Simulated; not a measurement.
# C4H6BBr at 2 levels of theory: results, times and hardware

C4H6BBr (SMILES BC(=C)C(=C)Br) has 12 atoms, and is taken here as neutral and with spin multiplicity 1. A run at the r²SCAN-D4/def2-SVP level (132 basis functions) took 1.4 s, on 2 threads of an Intel Xeon 6975P-C (Granite Rapids).

Neighbour distances include: C–Br 1.93 Å, C–C 1.33 to 1.47 Å, B–C 1.55 Å, C–H 1.08 Å. Single points, computed with an electronic-structure code. Each one ran with 2 threads of an Intel Xeon 6975P-C (Granite Rapids).

| Method | Basis | Energy (hartree) | HOMO–LUMO gap (eV) | Wall time | Notes |
| --- | --- | --- | --- | --- | --- |
| r²SCAN-D4 | def2-SVP (132 functions) | −2754.40160 | 3.25 | 1.4 s | no search from other starts |
| HF | STO-3G (49 functions) | −2722.05960 | – | 0.22 s |  |

No ratio is drawn from the two times, since the runs differ in settings.

The r²SCAN-D4/def2-SVP run was launched with `dft run input.yaml --threads 2 --pin off --max-ram 5220MiB --events-out events.jsonl --progress --plain --runs-dir runs`.

Each time is the wall time of a single run on a shared host, where other jobs can slow it. The program was a development build of December 2026, and later builds may differ in speed. Unless noted, its times include a search for a lower state from other starts. Results belong to these settings; their convergence is not shown here.
